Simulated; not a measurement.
# How long does r²SCAN take for LiCa2Si3?

The system is a periodic cell of composition LiCa2Si3. A run at the r²SCAN level (24 atoms, 3×3×8 k mesh) finished in 4.3 min, on 1 thread of an Arm Neoverse V1. Every run below took under five minutes.

Cell: 24 atoms, space group Pnnm, edges of 10.498, 11.237 and 4.377 Å, angles of 90°, 21.51 Å³ per atom. Single points with forces and stress, run with an electronic-structure code. Settings: no spin polarisation. Each run used 1 thread of an Arm Neoverse V1.
- PBE (plane waves to 420 eV with PAW; 2×2×4 mesh): 47 s; no gap, pressure 0.2 GPa, largest force 0.161 eV/Å
- r²SCAN (plane waves to 500 eV with PAW; 3×3×8 mesh; also populations, fields on a grid and field gradients): 4.3 min; no gap, pressure 0.0 GPa, largest force 0.027 eV/Å

No ratio is drawn from the two times, since the runs differ in settings.

Starting cell: 24 atoms, space group Pnnm, edges of 10.500, 11.240 and 4.390 Å, angles of 90°, 21.59 Å³ per atom. Relaxation of cell and atoms, computed with an electronic-structure code. Settings: plane waves to 500 eV with PAW (an earlier set); a 3×3×7 k mesh; no spin polarisation. r²SCAN took 58 s on 6 threads of an Intel Xeon 6975P-C (Granite Rapids). Result: relaxed volume 21.49 Å³/atom, no gap.

The r²SCAN (single point) run was launched with `dft run input.yaml --threads 1 --pin off --max-ram 2560MiB --backend cpu --events-out ev --progress --plain --runs-dir out`.

Each time is the wall time of a single run on a host shared with other jobs, which makes it rough. The program was a development build of December 2026, and later builds may differ in speed. Results belong to these settings; their convergence is not shown here.
